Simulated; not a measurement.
Au4Ag2 at 7 levels of theory: results, times and hardware

Au4Ag2 has 6 atoms, and is taken here with a charge of +1 and with spin multiplicity 2. A run at the RPA@PBE/def2-TZVP level (240 basis functions) finished in 33 s, on 4 threads of an Arm Neoverse V2, building on an earlier run. Every run below took under a minute.

Neighbour distances: Au–Au 2.62 to 2.79 Å, Au–Ag 2.70 to 2.80 Å. Single points, computed with an electronic-structure code. Settings: def2-TZVP (240 functions); unrestricted; no search from other starts; core potential; started from an earlier run. Each run used 4 threads of an Arm Neoverse V2.

Method      Energy (hartree)  Correlation energy (hartree)  Wall time  Notes
BLYP-D4     −836.76105        –                             13 s
PBE-D4      −837.06977        –                             10 s       also forces
r²SCAN-D4   −837.20032        –                             22 s
PBE0-D4     −836.83402        –                             18 s
r²SCANh-D4  −837.06499        –                             32 s
MP2         −834.02186        −2.69695                      22 s       no frozen orbitals
RPA@PBE     −834.58107        −3.40770                      33 s       no frozen orbitals

No ratio to PBE-D4 is drawn for the higher levels, since the runs differ in settings.

The RPA@PBE run was launched with:
    dft run in.yaml --threads 4 --pin off --events-out ev --progress --plain --max-ram 4787MiB

Times are wall-clock times, each measured once on a host shared with other jobs, which makes it rough. The program was a development build of December 2026, and later builds may differ in speed. Results belong to these settings; their convergence is not shown here.
